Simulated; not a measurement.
# Li2S at 11 levels of theory: results, times and hardware

Li2S has 3 atoms, and is taken here with a charge of +1 and with spin multiplicity 4, which need not be its ground state. A run at the CCSD(T)/def2-TZVPP level (80 basis functions) needed 0.90 s, on 4 threads of an Arm Neoverse V1, building on an earlier run. Every run below took under ten seconds.

Neighbour distances: Li–S 2.61 Å. No bond of normal length joins LiS and Li, which come within 3.91 Å. Single points, computed with an electronic-structure code. Settings: unrestricted. Each run used 4 threads of an Arm Neoverse V1.

| Method | Basis | Energy (hartree) | Correlation energy (hartree) | Wall time | Notes |
| --- | --- | --- | --- | --- | --- |
| LDA | def2-TZVP (65 functions) | −411.25262 | – | 0.30 s | no search from other starts; started from an earlier run |
| PBE-D4 | def2-TZVP (65 functions) | −412.70254 | – | 0.50 s | no search from other starts; started from an earlier run |
| r²SCAN-D4 | def2-TZVP (65 functions) | −412.88161 | – | 1.2 s | no search from other starts; started from an earlier run |
| HF | STO-3G (19 functions) | −407.68618 | – | 0.05 s | no search from other starts |
| B3LYP-D4 | def2-TZVP (65 functions) | −412.95410 | – | 0.55 s | no search from other starts; started from an earlier run |
| HSE06-D4 | def2-TZVP (65 functions) | −412.73465 | – | 0.70 s | no search from other starts; started from an earlier run |
| PBE0-D4 | def2-TZVP (65 functions) | −412.74271 | – | 1.6 s | started from an earlier run |
| B2PLYP | def2-TZVP (65 functions) | −412.78032 | – | 0.75 s | 5 frozen orbitals; no search from other starts; started from an earlier run |
| MP2 | def2-TZVP (65 functions) | −412.37494 | −0.17663 | 0.20 s | 5 frozen orbitals; no search from other starts; started from an earlier run |
| RPA@PBE | def2-TZVP (65 functions) | −412.56968 | −0.39400 | 0.60 s | 5 frozen orbitals; no search from other starts; started from an earlier run |
| CCSD(T) | def2-TZVPP (80 functions) | −412.41632 | −0.21754 | 0.90 s | 5 frozen orbitals; no search from other starts; started from an earlier run |

No ratio to PBE-D4/def2-TZVP is drawn for the higher levels, because of different settings or a start from an earlier run.

The CCSD(T)/def2-TZVPP run was launched with `dft run in.yaml --threads 4 --pin off --events-out ev --progress --plain --max-ram 3916MiB`.

Each time is the wall time of a single run on a shared host, where other jobs can slow it. The program was a development build of December 2026, and later builds may differ in speed. Unless noted, its times include a search for a lower state from other starts. Results belong to these settings; their convergence is not shown here.
